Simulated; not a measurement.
# What PBE and r²SCAN cost for LaHf31O64

The system is a supercell of composition LaHf31O64 with a charge of +1 per cell. A run at the r²SCAN level (96 atoms, 1×1×1 k mesh) needed 4.2 s, on one NVIDIA H100 GPU and 4 threads of an AMD EPYC 7R13 (Zen 3). Every run below took under ten seconds.

Cell: 96 atoms, edges of 10.323, 10.425 and 10.705 Å, angles of 90°, 99.7° and 90°, 11.83 Å³ per atom. Single points with forces, computed with an electronic-structure code. Settings: a 1×1×1 k mesh; no spin polarisation. Each one ran with one NVIDIA H100 GPU and 4 threads of an AMD EPYC 7R13 (Zen 3).

| Method | Basis | Gap (eV) | Largest force (eV/Å) | Wall time | Notes |
| --- | --- | --- | --- | --- | --- |
| PBE | PAW (an earlier set), 420 eV | 0.07 | 0.006 | 3.7 s | started from an earlier run |
| r²SCAN | PAW (an earlier set), 500 eV | 0.08 | 0.249 | 4.2 s |  |

No cost ratio is given, since the runs differ in settings.

Times are wall-clock times, each measured once on a shared host, where other jobs can slow it. Other jobs may have used the GPU too. The times of the program are those of a development build of December 2026. Gaps lie between the cell's highest filled and lowest empty level on the k mesh. The results hold for the settings shown, and need not be converged.
